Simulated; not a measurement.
# AlSnH4: results and run times by method

AlSnH4 has 6 atoms, and is taken here as neutral and with spin multiplicity 2. A run at the CCSD(T)/def2-TZVPP level (148 basis functions) took 87 s, on 2 threads of an Arm Neoverse V1. Every run below took under five minutes.

Neighbour distances: Al–Sn 2.73 Å, Sn–H 1.76 to 2.01 Å, Al–H 1.58 to 1.73 Å. Single points, computed with an electronic-structure code. Settings: def2-TZVPP (148 functions); unrestricted; core potential. Hardware for each run: 2 threads of an Arm Neoverse V1.

| Method | Energy (hartree) | Correlation energy (hartree) | Wall time | Notes |
| --- | --- | --- | --- | --- |
| PBE-D4 | −458.94574 | – | 2.9 s |  |
| r²SCAN-D4 | −459.14378 | – | 8.0 s |  |
| B3LYP-D4 | −459.20315 | – | 4.1 s |  |
| PBE0-D4 | −458.98002 | – | 4.0 s |  |
| ωB97M-V | −459.00526 | – | 16 s |  |
| CCSD(T) | −458.00193 | −0.43938 | 87 s | 9 frozen orbitals |

No ratio to PBE-D4 is drawn for the higher levels, because of different settings or searches for a lower state.

The CCSD(T) run was launched with `dft run in.yaml --threads 2 --pin off --events-out ev --progress --plain --max-ram 4352MiB`.

Times are wall-clock times, each measured once on a host shared with other jobs, which makes it rough. The program was a development build of December 2026, and later builds may differ in speed. Unless noted, its times include a search for a lower state from other starts. Results belong to these settings; their convergence is not shown here.
